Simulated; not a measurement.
# Timings for Cu2Al4: PBE, CCSD(T) and more

Cu2Al4 has 6 atoms, and is taken here with a charge of −1 and with spin multiplicity 2. A run at the CCSD(T)/def2-SVPD level (164 basis functions) finished in 2.5 min, on 4 threads of an Arm Neoverse V2, building on an earlier run.

Neighbour distances: Cu–Cu 2.60 Å, Cu–Al 2.47 to 2.65 Å, Al–Al 2.54 to 2.82 Å. Single points, run with an electronic-structure code. Settings: unrestricted; no search from other starts; started from an earlier run. Each one ran with 4 threads of an Arm Neoverse V2.
- PBE-D4 (def2-TZVPD, 268 functions; also forces): 20 s; energy −4249.92640 hartree
- revPBE-D4 (def2-TZVPD, 268 functions): 20 s; energy −4250.54250 hartree
- r²SCAN-D4 (def2-TZVPD, 268 functions): 2.1 min; energy −4250.78545 hartree
- PBE0-D4 (def2-TZVPD, 268 functions): 47 s; energy −4249.96494 hartree
- CCSD(T) (def2-SVPD, 164 functions; 38 frozen orbitals): 2.5 min; energy −4245.71360 hartree, correlation energy −0.96870 hartree

No ratio to PBE-D4/def2-TZVPD is drawn for r²SCAN-D4/def2-TZVPD, PBE0-D4/def2-TZVPD or CCSD(T)/def2-SVPD, since the runs differ in settings. ⟨S²⟩ of the unrestricted determinant reaches 2.10, against 0.75 for a pure spin state. The T1 diagnostic reaches 0.077, so coupled cluster is less dependable here than usual.

The CCSD(T)/def2-SVPD run was launched with `dft run in.yaml --threads 4 --pin off --events-out ev --progress --plain --max-ram 4787MiB`.

Times are wall-clock times, each measured once on a host shared with other jobs, which makes it rough. The times of the program are those of a development build of December 2026. The results hold for the settings shown, and need not be converged.
